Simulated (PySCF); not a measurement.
# Timings for C4H9Ga: PBE, B3LYP and more

C4H9Ga (SMILES [GaH2][CH]1CCC1) has 14 atoms, and is taken here as neutral and with spin multiplicity 1. An NMR calculation at the B3LYP/pcSseg-1 level (154 basis functions) took 15 s in PySCF, on 1 thread of an Arm Neoverse V1.

Neighbour distances: Ga–C 1.98 Å, C–C 1.54 to 1.55 Å, Ga–H 1.58 Å, C–H 1.10 to 1.11 Å. NMR calculations, computed with PySCF 2.14.0 (with in-house routines). Settings: pcSseg-1 (154 functions); density fitting. Each run used 1 thread of an Arm Neoverse V1.

| Method | Mean C shielding (ppm) | Mean H shielding (ppm) | HOMO–LUMO gap (eV) | Wall time |
| --- | --- | --- | --- | --- |
| OPBE | 154.4 | 28.18 | 4.26 | 23 s |
| PBE | 146.3 | 27.98 | 3.86 | 24 s |
| B3LYP | 147.0 | 28.33 | 5.37 | 15 s |
| PBE0 | 154.2 | 28.25 | 5.85 | 15 s |
| mPW1PW91 | 153.4 | 28.32 | 5.90 | 16 s |

At the same numerical settings on the same kind of machine, PBE0 took about 0.61 times as long as PBE. A ratio under one can come from fewer iterations or a quieter host.

Times are wall-clock times, each measured once on a host shared with other jobs, which makes it rough. The results hold for the settings shown, and need not be converged.
